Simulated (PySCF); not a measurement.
# C7H7ClO: results and run times by method

C7H7ClO (SMILES OCc1ccc(Cl)cc1) has 16 atoms, and is taken here as neutral and with spin multiplicity 1. An NMR calculation at the PBE0/IGLO-II level (253 basis functions) finished in 40 s in PySCF, on 1 thread of an Arm Neoverse V2. Every run below took under a minute.

Neighbour distances include: C–Cl 1.73 Å, C–O 1.41 Å, C–C 1.38 to 1.51 Å, O–H 0.96 Å. NMR calculations, run with PySCF 2.14.0 (with in-house routines). Settings: density fitting. Each run used 1 thread of an Arm Neoverse V2.
- OPBE (3-21G, 99 functions; also fields on a grid): 21 s; mean C shielding 103.0 ppm, mean H shielding 27.79 ppm, HOMO–LUMO gap 4.31 eV
- PBE0 (IGLO-II, 253 functions; also field gradients): 40 s; mean C shielding 60.2 ppm, mean H shielding 26.46 ppm, HOMO–LUMO gap 6.48 eV

No cost ratio is given, since the runs differ in settings.

Each time is the wall time of a single run on a shared host, where other jobs can slow it. The results hold for the settings shown, and need not be converged.
